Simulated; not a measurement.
# ScCd26Te27: results and run times by method

The system is a supercell of composition ScCd26Te27. A run at the HSE06 level (54 atoms, 1×1×1 shifted k mesh) took 3.1 min, on one NVIDIA H100 GPU and 2 threads of an AMD EPYC 7R13 (Zen 3), building on an earlier run.

Cell: 54 atoms, edges of 13.908 Å, angles of 60°, 35.23 Å³ per atom. Single points with forces, computed with an electronic-structure code. Settings: spin-polarised; total moment held. Hardware for each run: one NVIDIA H100 GPU and 2 threads of an AMD EPYC 7R13 (Zen 3).

| Method | Basis | k mesh | Gap (eV) | Largest force (eV/Å) | Net moment (μB) | Wall time | Notes |
| --- | --- | --- | --- | --- | --- | --- | --- |
| PBE | PAW (an earlier set), 420 eV | 2×2×2 shifted | none | 0.373 | 1.00 | 3.0 min | started from an earlier run; also populations, field gradients and analysis of states |
| r²SCAN | PAW (an earlier set), 500 eV | 2×2×2 shifted | none | 0.539 | 1.00 | 80 s |  |
| HSE06 | PAW (an earlier set), 420 eV | 1×1×1 shifted | – | 0.077 | – | 3.1 min | started from an earlier run; also populations, field gradients and analysis of states |

No ratio to PBE is drawn for r²SCAN or HSE06, since the runs differ in settings. At one k point in this cell, the results of HSE06 may be off.

Each time is the wall time of a single run on a shared host, where other jobs can slow it. Other jobs may have used the GPU too. The program was a development build of December 2026, and later builds may differ in speed. With spin, its times can include a search for a lower state. The results hold for the settings shown, and need not be converged.
